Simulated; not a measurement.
# CH6BNSSi at 8 levels of theory: results, times and hardware

CH6BNSSi (SMILES BSC(=N)[SiH3]) has 11 atoms, and is taken here as neutral and with spin multiplicity 1. A run at the CCSD(T)/def2-TZVPP level (261 basis functions) finished in 79 s, on 4 threads of an Intel Xeon Platinum 8488C (Sapphire Rapids). Every run below took under five minutes.

Neighbour distances include: C–S 1.80 Å, B–S 1.76 Å, Si–C 1.90 Å, C–N 1.26 Å. Single points, computed with an electronic-structure code. Hardware for each run: 4 threads of an Intel Xeon Platinum 8488C (Sapphire Rapids).

| Method | Basis | Energy (hartree) | Correlation energy (hartree) | HOMO–LUMO gap (eV) | Dipole (D) | Wall time | Notes |
| --- | --- | --- | --- | --- | --- | --- | --- |
| PBE-D4 | def2-TZVPP (261 functions) | −808.57494 | – | 3.58 | 0.61 | 2.0 s | also forces |
| r²SCAN-D4 | def2-TZVPP (261 functions) | −808.92628 | – | 4.08 | 0.73 | 3.4 s | also forces |
| B3LYP-D4 | def2-TZVPP (261 functions) | −809.11623 | – | 5.46 | 0.81 | 3.7 s | also forces |
| PBE0-D4 | def2-TZVPP (261 functions) | −808.64541 | – | 5.87 | – | 2.5 s |  |
| ωB97X-V | def2-TZVPP (261 functions) | −808.90888 | – | 10.37 | – | 6.0 s |  |
| B2PLYP | def2-TZVPP (261 functions) | −808.69629 | – | – | – | 4.9 s | 13 frozen orbitals |
| MP2 | def2-QZVPP (491 functions) | −807.85477 | −0.81943 | – | – | 39 s | 13 frozen orbitals |
| CCSD(T) | def2-TZVPP (261 functions) | −807.86698 | −0.85721 | – | – | 79 s | 13 frozen orbitals |

At the same numerical settings on the same kind of machine, r²SCAN-D4/def2-TZVPP took about 1.7 times as long as PBE-D4/def2-TZVPP, and B3LYP-D4/def2-TZVPP about 1.8 times. No ratio to PBE-D4/def2-TZVPP is drawn for the other higher levels, since the runs differ in settings.

The CCSD(T)/def2-TZVPP run was launched with `dft run in.yaml --threads 4 --pin off --events-out ev --progress --plain --max-ram 10444MiB`.

Times are wall-clock times, each measured once on a host shared with other jobs, which makes it rough. The program was a development build of December 2026, and later builds may differ in speed. Unless noted, its times include a search for a lower state from other starts. The results hold for the settings shown, and need not be converged.
